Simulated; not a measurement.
# The cost of calculations on AlB2H5O

AlB2H5O has 9 atoms, and is taken here as neutral and with spin multiplicity 1. A run at the CCSD(T)/def2-TZVPP level (205 basis functions) took 43 s, on 2 threads of an Arm Neoverse V2.

Neighbour distances include: Al–B 2.10 Å, B–O 1.31 Å, B–B 1.54 Å, Al–H 1.59 to 1.61 Å. Single points, computed with an electronic-structure code. Settings: def2-TZVPP (205 functions). Each one ran with 2 threads of an Arm Neoverse V2.

| Method | Energy (hartree) | Correlation energy (hartree) | HOMO–LUMO gap (eV) | Wall time | Notes |
| --- | --- | --- | --- | --- | --- |
| PBE-D4 | −370.10499 | – | – | 1.9 s |  |
| r²SCAN-D4 | −370.30843 | – | – | 3.5 s |  |
| B3LYP-D4 | −370.45391 | – | – | 2.3 s |  |
| PBE0-D4 | −370.14056 | – | 5.31 | 2.3 s |  |
| ωB97M-V | −370.33046 | – | – | 8.0 s |  |
| CCSD(T) | −369.69496 | −0.59702 | – | 43 s | 8 frozen orbitals |

With matching settings and hardware, r²SCAN-D4 took about 1.8 times as long as PBE-D4, ωB97M-V about 4.2 times and CCSD(T) about 22 times.

The CCSD(T) run was launched with `dft run in.yaml --threads 2 --pin off --events-out ev --progress --plain --max-ram 4352MiB`.

Each time is the wall time of a single run on a shared host, where other jobs can slow it. The program was a development build of December 2026, and later builds may differ in speed. Unless noted, its times include a search for a lower state from other starts. The results hold for the settings shown, and need not be converged.
